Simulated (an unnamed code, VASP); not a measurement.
# What r²SCAN cost for Co2Pb

The system is a crystal of composition Co2Pb. A relaxation of cell and atoms at the r²SCAN level (3 atoms, 6×6×6 k mesh) needed 58 s in the unnamed code, on 1 thread of an Arm Neoverse V2.

Starting cell: 3 atoms, space group Fm-3m, edges of 4.131 Å, angles of 60°, 16.61 Å³ per atom. Relaxation of cell and atoms, run with the unnamed code. Further output: populations. Settings: plane waves to 500 eV with PAW; a 6×6×6 k mesh; spin-polarised. r²SCAN took 58 s on 1 thread of an Arm Neoverse V2. Result: relaxed volume 17.88 Å³/atom, no gap, net moment 3.07 μB.

Another cell: 3 atoms, space group Fm-3m, edges of 4.565 Å, angles of 60°, 22.43 Å³ per atom. Single point, run with VASP 6.6.1. Settings: plane waves to 600 eV with PAW (Co, Pb_d); a 9×9×9 k mesh; no spin polarisation; PBE. Result: no gap, pressure −15.0 GPa.

The r²SCAN run was launched with `dft run input.yaml --threads 1 --pin off --max-ram 2560MiB --backend cpu --events-out ev --progress --plain --runs-dir out`.

Times are wall-clock times, each measured once on a shared host, where other jobs can slow it. The unnamed code was a development build of December 2026, and later builds may differ in speed. Some runs may not have reached the lowest state. Results belong to these settings; their convergence is not shown here.
